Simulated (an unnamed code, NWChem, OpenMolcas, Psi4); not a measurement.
# CCl2NSi: results and run times by method

CCl2NSi (SMILES N#C[Si](Cl)Cl) has 5 atoms, and is taken here as neutral and with spin multiplicity 2. A run at the CCSD(T)/def2-SVP level (82 basis functions) needed 20 s in the unnamed code, on 1 thread of an AMD EPYC 9R45 (Zen 5).

Neighbour distances: Si–Cl 2.03 Å, Si–C 1.84 Å, C–N 1.15 Å. Single points, computed with the unnamed code. Settings: def2-SVP (82 functions); unrestricted. Each one ran with 1 thread of an AMD EPYC 9R45 (Zen 5).

| Method | Energy (hartree) | Correlation energy (hartree) | Wall time | Notes |
| --- | --- | --- | --- | --- |
| PBE | −1301.70513 | – | 3.6 s |  |
| SVWN5 | −1297.43527 | – | 1.8 s |  |
| r²SCAN | −1302.20525 | – | 8.4 s |  |
| HF | −1299.85441 | – | 2.5 s |  |
| B3LYP | −1302.37690 | – | 5.4 s |  |
| PBE0 | −1301.80515 | – | 5.1 s |  |
| ωB97M-V | −1302.25672 | – | 34 s |  |
| PBE-QIDH | −1301.46770 | – | 5.4 s | 17 frozen orbitals |
| MP2 | −1300.46036 | −0.60595 | 2.6 s | 17 frozen orbitals |
| RPA@PBE | −1300.76643 | −0.95776 | 4.8 s | 17 frozen orbitals |
| CCSD(T) | −1300.51547 | −0.66106 | 20 s | 17 frozen orbitals |

No ratio to PBE is drawn for the higher levels, because of different settings or searches for a lower state. MP2 gives 92 % of the correlation energy of CCSD(T).

The geometry is the same as above. Single points, computed with Psi4 1.11. Settings: def2-SVP (82 functions); unrestricted.

| Method | Energy (hartree) | Correlation energy (hartree) | Dipole (D) | Hardware | Notes |
| --- | --- | --- | --- | --- | --- |
| PBE | −1301.70514 | – | 2.41 | 1 thread, AMD EPYC 9R45 (Zen 5) |  |
| r²SCAN | −1302.20505 | – | 2.47 | 1 thread, AMD EPYC 9R45 (Zen 5) | also forces |
| HF | −1299.85441 | – | 2.62 | 1 thread, Intel Xeon Platinum 8559C (Emerald Rapids) | also forces |
| B3LYP | −1302.37690 | – | 2.49 | 1 thread, Intel Xeon 6975P-C (Granite Rapids) | also forces |
| B2PLYP | −1301.83105 | – | – | 1 thread, Intel Xeon 6975P-C (Granite Rapids) | 17 frozen orbitals; density fitting for correlation |
| MP2 | −1300.46036 | −0.60595 | – | 1 thread, Intel Xeon Platinum 8559C (Emerald Rapids) | 17 frozen orbitals |
| MP3 | −1300.48365 | −0.62924 | – | 1 thread, Intel Xeon Platinum 8559C (Emerald Rapids) | 17 frozen orbitals |
| CCSD | −1300.49365 | −0.63924 | – | 1 thread, Intel Xeon Platinum 8559C (Emerald Rapids) | 17 frozen orbitals |

MP2 gives 95 % of the correlation energy of CCSD.

The geometry is the same as above. Single points, computed with OpenMolcas 26.06. Settings: def2-SVP (82 functions). Each one ran with 1 thread of an Arm Neoverse V1.

| Method | Energy (hartree) | Dipole (D) | Notes |
| --- | --- | --- | --- |
| PBE | −1301.70513 | 2.41 | unrestricted; also forces |
| r²SCAN | −1302.20523 | 2.47 | unrestricted |
| HF | −1299.85441 | 2.62 | unrestricted; also forces |
| PBE0 | −1301.80515 | 2.45 | unrestricted; also forces |
| CCSD(T) | −1300.51547 | – | 17 frozen orbitals; restricted open-shell |

With matching settings and hardware, PBE0 took about as long as PBE. No ratio to PBE is drawn for r²SCAN or CCSD(T), since the runs differ in settings.

The geometry is the same as above. Single points with forces, run with NWChem 7.3.0. Settings: def2-SVP (82 functions); unrestricted. Each run used 1 thread of an Intel Xeon at 2.3 GHz.

| Method | Energy (hartree) | Correlation energy (hartree) | Dipole (D) | Notes |
| --- | --- | --- | --- | --- |
| PBE | −1301.70513 | – | 2.41 |  |
| HF | −1299.85441 | – | 2.62 |  |
| PBE0 | −1301.80515 | – | 2.45 |  |
| MP2 | −1300.46036 | −0.60595 | – | 17 frozen orbitals |

The CCSD(T) (unnamed code) run was launched with `dft run input.yaml --threads 1 --pin off --max-ram 3480MiB --events-out events.jsonl --progress --plain --runs-dir runs`.

Each time is the wall time of a single run on a host shared with other jobs, which makes it rough. The times of the unnamed code are those of a development build of December 2026. Unless noted, its times include a search for a lower state from other starts. Results belong to these settings; their convergence is not shown here.
